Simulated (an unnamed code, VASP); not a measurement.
The cost of calculations on CuSi23HO48

The system is a supercell of composition CuSi23HO48 with a charge of −2 per cell. A run at the HSE06 level (73 atoms, 1×1×1 k mesh) took 15 min in VASP, on one NVIDIA H100 GPU and 4 MPI ranks on an AMD EPYC 7R13 (Zen 3).

Cell: 73 atoms, edges of 10.042, 10.042 and 11.019 Å, angles of 90°, 90° and 120°, 13.18 Å³ per atom. Single points with forces and stress, run with VASP 6.6.1. Settings: a 1×1×1 k mesh; no spin polarisation.

Method  Basis                       Largest force (eV/Å)  Wall time  Hardware                                              Notes
PBE     PAW (Cu, H, O, Si), 520 eV  0.112                 7.2 min    1 MPI rank, Intel Xeon (Emerald Rapids)
r²SCAN  PAW (Cu, H, O, Si), 580 eV  0.446                 23 min     1 MPI rank, AMD EPYC (Zen 5)
HSE06   PAW (Cu, H, O, Si), 520 eV  0.822                 15 min     1 × NVIDIA H100 + 4 MPI ranks, AMD EPYC 7R13 (Zen 3)  PRECFOCK = Fast; also fields on a grid

No ratio to PBE is drawn for r²SCAN or HSE06, since the runs differ in hardware and settings. The times of r²SCAN and HSE06 include a first step with PBE, which took 8.1 min and 4.7 min. A busy host probably lengthened the run of HSE06.

The cell is the same as above. Single points with forces, run with the unnamed code. Settings: a 1×1×1 k mesh; no spin polarisation. Each one ran with 8 threads of an Arm Neoverse V2.

Method  Basis                         Gap (eV)  Largest force (eV/Å)  Notes
PBE     PAW (an earlier set), 420 eV  1.50      0.031                 started from an earlier run
r²SCAN  PAW (an earlier set), 500 eV  1.76      0.574
HSE06   PAW (an earlier set), 420 eV  3.08      0.925                 started from an earlier run; also populations and analysis of states

No ratio to PBE is drawn for r²SCAN or HSE06, since the runs differ in settings. From PBE to HSE06 the gap goes from 1.50 to 3.08 eV.

Each step of the HSE06 (VASP) run was launched with:
    mpirun -np 4 vasp_gam > vasp.out

Times are wall-clock times, each measured once on a host shared with other jobs, which makes it rough. Other jobs may have used the GPU too. Gaps lie between the cell's highest filled and lowest empty level on the k mesh. The 1×1×1 mesh is coarse, and a denser one would cost more. Results belong to these settings; their convergence is not shown here.
